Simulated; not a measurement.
Timings for BeAsH2: PBE, CCSDT(Q) and more

BeAsH2 has 4 atoms, and is taken here with a charge of +1 and with spin multiplicity 1. A run at the CCSDT(Q)/cc-pVDZ level (51 basis functions) took 4.4 s, on 1 thread of an Arm Neoverse V1. Every run below took under a minute.

Neighbour distances: Be–As 2.15 Å, As–H 1.53 Å, Be–H 1.34 Å. Single points, computed with an electronic-structure code. Each run used 1 thread of an Arm Neoverse V1.

Method    Basis                   Energy (hartree)  Correlation energy (hartree)  Wall time  Notes
BLYP      cc-pVDZ (51 functions)  −2251.45389       –                             13 s       unrestricted
PBE       cc-pVDZ (51 functions)  −2251.03293       –                             11 s       unrestricted
B97M-V    cc-pVDZ (51 functions)  −2251.01539       –                             31 s       unrestricted
r²SCAN    cc-pVDZ (51 functions)  −2251.38300       –                             24 s       unrestricted; also forces
HF        cc-pVDZ (51 functions)  −2249.64318       –                             1.9 s      unrestricted
B3LYP     cc-pVDZ (51 functions)  −2251.46382       –                             7.0 s      unrestricted
PBE0      cc-pVDZ (51 functions)  −2251.10771       –                             5.5 s      unrestricted; also forces
ωB97M-V   cc-pVDZ (51 functions)  −2251.27361       –                             28 s       unrestricted; also forces
B2PLYP    cc-pVDZ (51 functions)  −2250.97030       –                             6.0 s      15 frozen orbitals; unrestricted
MP2       6-31G (42 functions)    −2249.56760       −0.26028                      1.8 s      no frozen orbitals; unrestricted
RPA@PBE   cc-pVDZ (51 functions)  −2249.86771       −0.25406                      16 s       15 frozen orbitals; unrestricted
CCSD(T)   cc-pVDZ (51 functions)  −2249.78623       −0.14305                      10 s       15 frozen orbitals; unrestricted; also forces
CCSDT(Q)  cc-pVDZ (51 functions)  −2249.78783       −0.15400                      4.4 s      15 frozen orbitals

No ratio to PBE/cc-pVDZ is drawn for the higher levels, because of different settings or searches for a lower state. ⟨S²⟩ of the unrestricted determinant reaches 0.65, against 0.00 for a pure spin state. The T1 diagnostic reaches 0.094, so coupled cluster is less dependable here than usual.

The CCSDT(Q)/cc-pVDZ run was launched with:
    dft run in.yaml --threads 1 --pin off --events-out ev --progress --plain --max-ram 2393MiB

Times are wall-clock times, each measured once on a shared host, where other jobs can slow it. The times of the program are those of a development build of December 2026. Unless noted, its times include a search for a lower state from other starts. Results belong to these settings; their convergence is not shown here.
